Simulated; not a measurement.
NaCuTe at 2 levels of theory: results, times and hardware

The system is a crystal of composition NaCuTe. A relaxation of cell and atoms at the r²SCAN level (6 atoms, 6×6×4 k mesh) needed 2.3 min, on 1 thread of an Arm Neoverse V2. Every run below took under five minutes.

Starting cell: 6 atoms, space group P4/nmm, edges of 4.380, 4.380 and 7.110 Å, angles of 90°, 22.73 Å³ per atom. Relaxations of cell and atoms, run with an electronic-structure code. Settings: a 6×6×4 k mesh; no spin polarisation.

Method  Basis        Relaxed volume (Å³/atom)  Gap (eV)  Wall time  Hardware                                                Notes
PBE     PAW, 420 eV  23.14                     0.59      97 s       1 thread, Intel Xeon at 2.5 GHz (Skylake/Cascade Lake)
r²SCAN  PAW, 500 eV  22.53                     1.23      2.3 min    1 thread, Arm Neoverse V2                               also fields on a grid

No ratio is drawn from the two times, since the runs differ in hardware and settings.

The r²SCAN run was launched with:
    dft run input.yaml --threads 1 --pin off --max-ram 2560MiB --backend cpu --events-out ev --progress --plain --runs-dir out

Each time is the wall time of a single run on a shared host, where other jobs can slow it. The program was a development build of December 2026, and later builds may differ in speed. Gaps are read on the k mesh, which can miss the band edges. The results hold for the settings shown, and need not be converged.
